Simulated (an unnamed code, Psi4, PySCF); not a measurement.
# The cost of calculations on SnClF3

SnClF3 has 5 atoms, and is taken here as neutral and with spin multiplicity 1. A run at the CCSD(T)/def2-TZVPP level (185 basis functions) took 16 s in the unnamed code, on one NVIDIA H100 GPU and 2 threads of an AMD EPYC 7R13 (Zen 3), building on an earlier run.

Neighbour distances: Sn–Cl 2.32 Å, Sn–F 1.93 Å. Single points, computed with the unnamed code. Settings: no search from other starts.

| Method | Basis | Energy (hartree) | Correlation energy (hartree) | HOMO–LUMO gap (eV) | Wall time | Hardware | Notes |
| --- | --- | --- | --- | --- | --- | --- | --- |
| LDA | def2-TZVP (180 functions) | −970.59531 | – | 3.90 | 1.4 s | 2 threads, AMD EPYC 7R13 (Zen 3) | core potential; started from an earlier run |
| PBE-D4 | def2-TZVP (180 functions) | −973.85331 | – | 4.11 | 2.1 s | 2 threads, AMD EPYC 7R13 (Zen 3) | core potential; started from an earlier run |
| r²SCAN-D4 | def2-TZVP (180 functions) | −974.24779 | – | 4.68 | 3.9 s | 2 threads, AMD EPYC 7R13 (Zen 3) | core potential; started from an earlier run |
| HF | STO-3G (51 functions) | −6712.07771 | – | 16.69 | 0.70 s | 2 threads, AMD EPYC 7R13 (Zen 3) |  |
| CAM-B3LYP-D4 | def2-TZVP (180 functions) | −974.25068 | – | 8.98 | 3.8 s | 2 threads, AMD EPYC 7R13 (Zen 3) | core potential; started from an earlier run |
| PBE0-D4 | def2-TZVP (180 functions) | −973.88390 | – | 6.56 | 3.5 s | 2 threads, AMD EPYC 7R13 (Zen 3) | core potential; started from an earlier run |
| r²SCAN0-D4 | def2-TZVP (180 functions) | −974.16552 | – | 6.93 | 4.9 s | 2 threads, AMD EPYC 7R13 (Zen 3) | core potential; started from an earlier run |
| PBE-QIDH | def2-TZVP (180 functions) | −973.56447 | – | – | 6.0 s | 2 threads, AMD EPYC 7R13 (Zen 3) | 12 frozen orbitals; core potential; started from an earlier run |
| MP2 | def2-TZVP (180 functions) | −972.69162 | −1.24856 | – | 3.9 s | 2 threads, AMD EPYC 7R13 (Zen 3) | 12 frozen orbitals; core potential; started from an earlier run |
| RPA@PBE | def2-TZVP (180 functions) | −973.19855 | −1.84424 | – | 6.0 s | 2 threads, AMD EPYC 7R13 (Zen 3) | 12 frozen orbitals; core potential; started from an earlier run |
| CCSD(T) | def2-TZVPP (185 functions) | −972.73783 | −1.29471 | – | 16 s | 1 × NVIDIA H100 + 2 threads, AMD EPYC 7R13 (Zen 3) | 12 frozen orbitals; core potential; started from an earlier run |

No ratio to PBE-D4/def2-TZVP is drawn for the higher levels, because of different hardware or settings or a start from an earlier run. A busy host probably lengthened the run of CCSD(T)/def2-TZVPP.

Another geometry was used too. Neighbour distances: Sn–Cl 2.26 Å, Sn–F 1.88 Å. Single points, run with PySCF 2.14.0. Settings: def2-TZVPP (185 functions); density fitting; core potential. Each run used 2 threads of an Intel Xeon 6975P-C (Granite Rapids).

| Method | Energy (hartree) | Correlation energy (hartree) | HOMO–LUMO gap (eV) | Dipole (D) | Notes |
| --- | --- | --- | --- | --- | --- |
| PBE-D4 | −973.85288 | – | 4.73 | 1.42 |  |
| r²SCAN-D4 | −974.25158 | – | 5.35 | 1.44 |  |
| PBE0-D4 | −973.88882 | – | 7.24 | 1.53 |  |
| B2PLYP | −973.82723 | – | – | – | 12 frozen orbitals |
| MP2 | −972.70075 | −1.24738 | – | – | 12 frozen orbitals |
| CCSD(T) | −972.74387 | −1.29050 | – | – | 12 frozen orbitals |

MP2 gives 97 % of the correlation energy of CCSD(T).

Neighbour distances: Sn–Cl 2.26 Å, Sn–F 1.88 Å. Single points, run with Psi4 1.11. Settings: density fitting; core potential. Each one ran with 2 threads of an Intel Xeon Platinum 8259CL (Cascade Lake).

| Method | Basis | Energy (hartree) | Correlation energy (hartree) | HOMO–LUMO gap (eV) | Dipole (D) | Notes |
| --- | --- | --- | --- | --- | --- | --- |
| PBE-D4 | def2-TZVPP (185 functions) | −973.85291 | – | 4.73 | 1.42 |  |
| r²SCAN-D4 | def2-TZVPP (185 functions) | −974.25164 | – | 5.35 | 1.44 |  |
| ωB97M-V | def2-TZVPP (185 functions) | −974.18221 | – | 11.73 | 1.53 |  |
| MP2 | def2-QZVPP (323 functions) | −973.04104 | −1.55514 | – | – | 12 frozen orbitals; density fitting for correlation |
| CCSD(T) | def2-TZVPP (185 functions) | −972.74435 | −1.29100 | – | – | 12 frozen orbitals; density fitting for correlation |

No ratio to PBE-D4/def2-TZVPP is drawn for the higher levels, since the runs differ in settings.

The CCSD(T)/def2-TZVPP (unnamed code) run was launched with `dft run in.yaml --threads 2 --pin off --events-out ev --progress --plain --max-ram 32768MiB --backend cuda --devices 0, --max-vram 18GiB`.

Times are wall-clock times, each measured once on a shared host, where other jobs can slow it. Other jobs may have used the GPU too. The times of the unnamed code are those of a development build of December 2026. Results belong to these settings; their convergence is not shown here.
